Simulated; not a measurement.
# Timings for Ga2Al4: PBE, CCSD(T) and more

Ga2Al4 has 6 atoms, and is taken here with a charge of +1 and with spin multiplicity 2. A run at the CCSD(T)/def2-SVP level (136 basis functions) finished in 58 s, on 4 threads of an Arm Neoverse V2, building on an earlier run. Every run below took under five minutes.

Neighbour distances: Ga–Al 2.52 to 3.00 Å, Al–Al 2.56 to 2.90 Å. Single points, run with an electronic-structure code. Settings: unrestricted; no search from other starts. Hardware for each run: 4 threads of an Arm Neoverse V2.

| Method | Basis | Energy (hartree) | Correlation energy (hartree) | Wall time | Notes |
| --- | --- | --- | --- | --- | --- |
| PBE-D4 | def2-TZVP (244 functions) | −4818.14186 | – | 23 s | started from an earlier run |
| HSE06-D4 | def2-TZVP (244 functions) | −4818.25418 | – | 41 s | started from an earlier run |
| PBE0-D4 | def2-TZVP (244 functions) | −4818.27589 | – | 2.4 min |  |
| CCSD(T) | def2-SVP (136 functions) | −4813.75350 | −0.69725 | 58 s | 38 frozen orbitals; started from an earlier run |

No ratio to PBE-D4/def2-TZVP is drawn for HSE06-D4/def2-TZVP, PBE0-D4/def2-TZVP or CCSD(T)/def2-SVP, because of different settings or a start from an earlier run. ⟨S²⟩ of the unrestricted determinant reaches 2.85, against 0.75 for a pure spin state. The T1 diagnostic reaches 0.082, so coupled cluster is less dependable here than usual.

The CCSD(T)/def2-SVP run was launched with `dft run in.yaml --threads 4 --pin off --events-out ev --progress --plain --max-ram 4787MiB`.

Each time is the wall time of a single run on a host shared with other jobs, which makes it rough. The times of the program are those of a development build of December 2026. The results hold for the settings shown, and need not be converged.
